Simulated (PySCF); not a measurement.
BSi2PH8O at 2 levels of theory: results, times and hardware

BSi2PH8O (SMILES BP[SiH2]O[SiH3]) has 13 atoms, and is taken here as neutral and with spin multiplicity 1. An NMR calculation at the PBE0/pcSseg-1 level (146 basis functions) took 18 s in PySCF, on 1 thread of an Arm Neoverse V2. Every run below took under a minute.

Neighbour distances include: Si–P 2.23 Å, Si–O 1.61 to 1.63 Å, B–P 1.82 Å, P–H 1.38 Å. NMR calculations with field gradients, computed with PySCF 2.14.0 (with in-house routines). Settings: pcSseg-1 (146 functions); density fitting. Hardware for each run: 1 thread of an Arm Neoverse V2.

Method  Mean H shielding (ppm)  HOMO–LUMO gap (eV)  Wall time  Notes
B97-2   26.06                   5.60                16 s
PBE0    25.80                   5.82                18 s       also fields on a grid

No cost ratio is given, since the runs differ in settings.

Times are wall-clock times, each measured once on a host shared with other jobs, which makes it rough. Results belong to these settings; their convergence is not shown here.
